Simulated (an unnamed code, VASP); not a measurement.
# How long does r²SCAN take for Li2HfN2?

The system is a crystal of composition Li2HfN2. A relaxation of cell and atoms at the r²SCAN+rVV10 level (10 atoms, 6×6×6 k mesh) finished in 62 s in the unnamed code, on 4 threads of an Arm Neoverse V1.

Starting cell: 10 atoms, space group Ibam, edges of 5.563 Å, angles of 121.6°, 93.5° and 114.6°, 12.45 Å³ per atom. Relaxation of cell and atoms, run with the unnamed code. Settings: plane waves to 500 eV with PAW; a 6×6×6 k mesh; no spin polarisation. r²SCAN+rVV10 took 62 s on 4 threads of an Arm Neoverse V1. Result: relaxed volume 12.40 Å³/atom, gap 2.63 eV.

The cell is the same as at the start above. Single point with forces and stress, computed with VASP 6.6.1. Settings: plane waves to 750 eV with PAW (Hf_pv, Li_sv, N); a 6×6×6 k mesh; no spin polarisation. PBEsol result: gap 2.11 eV, pressure −0.4 GPa, largest force 0.070 eV/Å.

The r²SCAN+rVV10 run was launched with `dft run input.yaml --threads 4 --pin off --max-ram 4608MiB --backend cpu --events-out ev --progress --plain --runs-dir out`.

Times are wall-clock times, each measured once on a shared host, where other jobs can slow it. The times of the unnamed code are those of a development build of December 2026. Gaps are read on the k mesh, which can miss the band edges. The results hold for the settings shown, and need not be converged.
